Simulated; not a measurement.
# SnNH7O: results and run times by method

SnNH7O has 10 atoms, and is taken here as neutral and with spin multiplicity 1. A geometry optimisation at the B3LYP/def2-mTZVP level (100 basis functions) needed 36 s, on 2 threads of an Intel Xeon Platinum 8375C (Ice Lake). Every run below took under a minute.

Neighbour distances at the start: Sn–N 2.09 Å, Sn–H 1.71 to 1.73 Å, O–H 0.97 Å, N–H 1.02 Å. No bond of normal length joins SnNH5 and H2O, which come within 2.31 Å. Geometry optimisation, run with an electronic-structure code. Settings: def2-mTZVP (100 functions); core potential. B3LYP took 36 s on 2 threads of an Intel Xeon Platinum 8375C (Ice Lake). Result: energy −348.59120 hartree, dipole 3.08 D.

Neighbour distances at the start: Sn–N 2.09 Å, Sn–H 1.72 to 1.73 Å, O–H 0.98 to 0.99 Å, N–H 1.02 to 1.03 Å. No bond of normal length joins SnNH5 and H2O, which come within 2.19 Å. Geometry optimisation, run with an electronic-structure code. Settings: def2-SVP (89 functions); core potential. PBE-D4 took 28 s on 2 threads of an Arm Neoverse V1. Result: energy −348.19192 hartree, dipole 2.43 D.

The B3LYP/def2-mTZVP run was launched with `dft run input.yaml --threads 2 --pin off --max-ram 3072MiB --backend cpu --events-out ev --progress --plain --runs-dir out`.

Times are wall-clock times, each measured once on a host shared with other jobs, which makes it rough. The program was a development build of December 2026, and later builds may differ in speed. Unless noted, its times include a search for a lower state from other starts. Results belong to these settings; their convergence is not shown here.
